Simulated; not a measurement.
# Timings for C4H2Br2O: r²SCAN, CCSD(T) and more

C4H2Br2O (SMILES Brc1ccoc1Br) has 9 atoms, and is taken here as neutral and with spin multiplicity 1. A run at the CCSD(T)/def2-SVP level (144 basis functions) finished in 45 s, on 2 threads of an Intel Xeon Platinum 8488C (Sapphire Rapids). Every run below took under a minute.

Neighbour distances: C–Br 1.85 to 1.86 Å, C–O 1.35 to 1.36 Å, C–C 1.37 to 1.43 Å, C–H 1.09 Å. Single points, computed with an electronic-structure code. Each run used 2 threads of an Intel Xeon Platinum 8488C (Sapphire Rapids).

| Method | Basis | Energy (hartree) | Correlation energy (hartree) | Wall time | Notes |
| --- | --- | --- | --- | --- | --- |
| MP2 | def2-TZVPP (279 functions) | −5373.77641 | −1.41179 | 15 s | 23 frozen orbitals |
| CCSD(T) | def2-SVP (144 functions) | −5372.69082 | −1.21942 | 45 s | 23 frozen orbitals |

No ratio is drawn from the two times, since the runs differ in settings.

Another geometry was used too. Neighbour distances: C–Br 1.86 to 1.87 Å, C–O 1.34 to 1.35 Å, C–C 1.36 to 1.42 Å, C–H 1.07 Å. Single point, run with an electronic-structure code. Settings: def2-SVP (144 functions); no search from other starts. r²SCAN-D4 took 2.3 s on 2 threads of an Intel Xeon Platinum 8488C (Sapphire Rapids). Result: energy −5376.19585 hartree, HOMO–LUMO gap 4.77 eV.

The CCSD(T)/def2-SVP run was launched with `dft run input.yaml --threads 2 --pin off --max-ram 5220MiB --events-out events.jsonl --progress --plain --runs-dir runs`.

Each time is the wall time of a single run on a host shared with other jobs, which makes it rough. The times of the program are those of a development build of December 2026. Unless noted, its times include a search for a lower state from other starts. The results hold for the settings shown, and need not be converged.
